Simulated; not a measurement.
The cost of calculations on LiBNH3Te

LiBNH3Te has 7 atoms, and is taken here as neutral and with spin multiplicity 1. A run at the CCSD(T)/def2-TZVPP level (173 basis functions) needed 76 s, on 2 threads of an Arm Neoverse V2.

Neighbour distances include: Li–Te 2.74 Å, B–N 1.26 Å, Li–B 2.13 Å, Te–H 1.65 to 1.68 Å. Single points, computed with an electronic-structure code. Settings: def2-TZVPP (173 functions); core potential. Each one ran with 2 threads of an Arm Neoverse V2.

Method     Energy (hartree)  Correlation energy (hartree)  HOMO–LUMO gap (eV)  Wall time  Notes
PBE-D4     −356.83502        –                             –                   1.9 s
r²SCAN-D4  −357.02008        –                             –                   3.8 s
B3LYP-D4   −357.08563        –                             –                   2.6 s
PBE0-D4    −356.86080        –                             4.93                2.4 s
ωB97M-V    −356.89746        –                             –                   10 s
CCSD(T)    −356.19882        −0.85258                      –                   76 s       6 frozen orbitals

At the same numerical settings on the same kind of machine, r²SCAN-D4 took about 2.0 times as long as PBE-D4, ωB97M-V about 5.3 times and CCSD(T) about 40 times.

The CCSD(T) run was launched with:
    dft run in.yaml --threads 2 --pin off --events-out ev --progress --plain --max-ram 4352MiB

Each time is the wall time of a single run on a shared host, where other jobs can slow it. The times of the program are those of a development build of December 2026. Unless noted, its times include a search for a lower state from other starts. Results belong to these settings; their convergence is not shown here.
